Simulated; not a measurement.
# AuS: results and run times by method

The system is a crystal of composition AuS. A relaxation of cell and atoms at the r²SCAN level (4 atoms, 12×12×8 k mesh) needed 7.7 min, on 1 thread of a virtual AMD Turin (Zen 5).

Starting cell: 4 atoms, space group P6_3mc, edges of 3.933, 3.933 and 6.818 Å, angles of 90°, 90° and 120°, 22.84 Å³ per atom. Relaxations of cell and atoms, computed with an electronic-structure code. Settings: a 12×12×8 k mesh; no spin polarisation.

| Method | Basis | Relaxed volume (Å³/atom) | Gap (eV) | Wall time | Hardware |
| --- | --- | --- | --- | --- | --- |
| PBE | PAW, 420 eV | 22.52 | none | 47 s | 1 thread, Intel Xeon 6975P-C (Granite Rapids) |
| r²SCAN | PAW, 500 eV | 21.81 | none | 7.7 min | 1 thread, virtual AMD Turin (Zen 5) |

No cost ratio is given, since the runs differ in hardware and settings.

The r²SCAN run was launched with `dft run input.yaml --threads 1 --pin off --max-ram 3072MiB --backend cpu --events-out ev --progress --plain --runs-dir out`.

Times are wall-clock times, each measured once on a host shared with other jobs, which makes it rough. The times of the program are those of a development build of December 2026. Results belong to these settings; their convergence is not shown here.
